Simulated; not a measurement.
# The cost of calculations on Al5As4H16

Al5As4H16 has 25 atoms, and is taken here as neutral and with spin multiplicity 2. A run at the PBE0-D4/def2-TZVP level (473 basis functions) needed 9.5 s, on one NVIDIA H100 GPU and 2 threads of an AMD EPYC 7R13 (Zen 3), building on an earlier run. Every run below took under ten seconds.

Neighbour distances: Al–As 2.46 to 2.55 Å, As–H 1.52 to 1.53 Å, Al–H 1.59 to 1.77 Å. Single points, computed with an electronic-structure code. Settings: def2-TZVP (473 functions); unrestricted; no search from other starts; density fitting; started from an earlier run. Hardware for each run: one NVIDIA H100 GPU and 2 threads of an AMD EPYC 7R13 (Zen 3).
- PBE-D4: 6.5 s; energy −10163.37535 hartree
- PBE0-D4: 9.5 s; energy −10163.77324 hartree

No cost ratio is given, because of a start from an earlier run.

The PBE0-D4 run was launched with `dft run in.yaml --threads 2 --pin off --events-out ev --progress --plain --max-ram 20480MiB --backend cuda --devices 0, --max-vram 18GiB`.

Each time is the wall time of a single run on a host shared with other jobs, which makes it rough. Other jobs may have used the GPU too. The program was a development build of December 2026, and later builds may differ in speed. The results hold for the settings shown, and need not be converged.
